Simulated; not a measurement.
# Timings for CH3OSSi: PBE, CCSD(T) and more

CH3OSSi has 7 atoms, and is taken here with a charge of +1 and with spin multiplicity 1. A run at the CCSD(T)/def2-TZVPP level (188 basis functions) needed 60 s, on 2 threads of an Arm Neoverse V1.

Neighbour distances include: Si–S 2.48 Å, Si–O 1.64 Å, C–O 1.28 Å, S–H 1.35 Å. Single points, computed with an electronic-structure code. Settings: def2-TZVPP (188 functions). Each one ran with 2 threads of an Arm Neoverse V1.

| Method | Energy (hartree) | Correlation energy (hartree) | HOMO–LUMO gap (eV) | Wall time | Notes |
| --- | --- | --- | --- | --- | --- |
| PBE-D4 | −802.06622 | – | – | 2.0 s |  |
| r²SCAN-D4 | −802.38588 | – | – | 4.6 s |  |
| B3LYP-D4 | −802.55410 | – | – | 2.9 s |  |
| PBE0-D4 | −802.11273 | – | 3.58 | 3.6 s |  |
| ωB97M-V | −802.42578 | – | – | 11 s |  |
| CCSD(T) | −801.36498 | −0.71308 | – | 60 s | 12 frozen orbitals |

On like hardware and at like settings, r²SCAN-D4 took about 2.3 times as long as PBE-D4, ωB97M-V about 5.2 times and CCSD(T) about 30 times.

The CCSD(T) run was launched with `dft run in.yaml --threads 2 --pin off --events-out ev --progress --plain --max-ram 4352MiB`.

Each time is the wall time of a single run on a shared host, where other jobs can slow it. The times of the program are those of a development build of December 2026. Unless noted, its times include a search for a lower state from other starts. The results hold for the settings shown, and need not be converged.
